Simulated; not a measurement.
# What PBE and CCSDT(Q) cost for GePN

GePN has 3 atoms, and is taken here as neutral and with spin multiplicity 1. A run at the CCSDT(Q)/cc-pVTZ level (107 basis functions) needed 12 s, on one NVIDIA H100 GPU and 2 threads of an AMD EPYC 7R13 (Zen 3). Every run below took under a minute.

Neighbour distances: Ge–P 2.26 Å, P–N 1.51 Å. Single points, run with an electronic-structure code.

| Method | Basis | Energy (hartree) | Correlation energy (hartree) | Wall time | Hardware | Notes |
| --- | --- | --- | --- | --- | --- | --- |
| PBE | cc-pVDZ (59 functions) | −2472.45653 | – | 14 s | 1 thread, Arm Neoverse V1 | unrestricted |
| r²SCAN | cc-pVDZ (59 functions) | −2472.91494 | – | 29 s | 1 thread, Arm Neoverse V1 | unrestricted |
| HF | cc-pVDZ (59 functions) | −2470.41605 | – | 8.0 s | 1 thread, Arm Neoverse V1 | unrestricted |
| B3LYP | cc-pVDZ (59 functions) | −2473.03730 | – | 12 s | 1 thread, Arm Neoverse V1 | unrestricted |
| PBE0 | cc-pVDZ (59 functions) | −2472.51833 | – | 12 s | 1 thread, Arm Neoverse V1 | unrestricted |
| ωB97M-V | cc-pVDZ (59 functions) | −2472.82286 | – | 32 s | 1 thread, Arm Neoverse V1 | unrestricted |
| B2PLYP | cc-pVDZ (59 functions) | −2472.38099 | – | 17 s | 1 thread, Arm Neoverse V1 | 20 frozen orbitals; unrestricted |
| RPA@PBE | cc-pVDZ (59 functions) | −2470.92897 | −0.56615 | 19 s | 1 thread, Arm Neoverse V1 | 20 frozen orbitals; unrestricted |
| CCSD(T) | cc-pVDZ (59 functions) | −2470.77854 | −0.40354 | 5.5 s | 1 thread, Arm Neoverse V1 | 20 frozen orbitals |
| CCSD(T) | cc-pVTZ (107 functions) | −2470.96667 | −0.48491 | 25 s | 1 thread, AMD EPYC 7R13 (Zen 3) | 20 frozen orbitals; also forces |
| CCSDT(Q) | cc-pVDZ (59 functions) | −2470.78655 | −0.41155 | 23 s | 1 thread, Arm Neoverse V1 | 20 frozen orbitals |
| CCSDT(Q) | cc-pVTZ (107 functions) | −2470.97440 | −0.49264 | 12 s | 1 × NVIDIA H100 + 2 threads, AMD EPYC 7R13 (Zen 3) | 20 frozen orbitals |

At the same numerical settings on the same kind of machine, CCSDT(Q)/cc-pVDZ took about 4.1 times as long as CCSD(T)/cc-pVDZ. No ratio to CCSD(T)/cc-pVDZ is drawn for CCSDT(Q)/cc-pVTZ, since the runs differ in hardware and settings. ⟨S²⟩ of the unrestricted determinant reaches 1.31, against 0.00 for a pure spin state. CCSDT(Q)/cc-pVTZ lies 7.73 millihartree below CCSD(T)/cc-pVTZ.

Another geometry was used too. Neighbour distances: Ge–P 2.25 Å, P–N 1.52 Å. The geometry need not be a minimum. Single points, computed with an electronic-structure code. Hardware for each run: 1 thread of an Arm Neoverse V1.

| Method | Basis | Energy (hartree) | Correlation energy (hartree) | Wall time | Notes |
| --- | --- | --- | --- | --- | --- |
| PBE | cc-pVDZ (59 functions) | −2472.45710 | – | 31 s | unrestricted |
| MP2 | cc-pVDZ (59 functions) | −2470.73095 | −0.31483 | 31 s | 20 frozen orbitals; unrestricted |
| FIC-NEVPT4(SD)(6,4) | STO-3G (32 functions) | −2442.37213 | – | 11 s | frozen core |

No ratio to PBE/cc-pVDZ is drawn for MP2/cc-pVDZ or FIC-NEVPT4(SD)(6,4)/STO-3G, since the runs differ in settings. ⟨S²⟩ of the unrestricted determinant reaches 1.33, against 0.00 for a pure spin state.

The CCSDT(Q)/cc-pVTZ run was launched with `dft run in.yaml --threads 2 --pin off --events-out ev --progress --plain --max-ram 15360MiB --backend cuda --devices 0, --max-vram 18GiB`.

Times are wall-clock times, each measured once on a host shared with other jobs, which makes it rough. Other jobs may have used the GPU too. The program was a development build of December 2026, and later builds may differ in speed. Unless noted, its times include a search for a lower state from other starts. The results hold for the settings shown, and need not be converged.
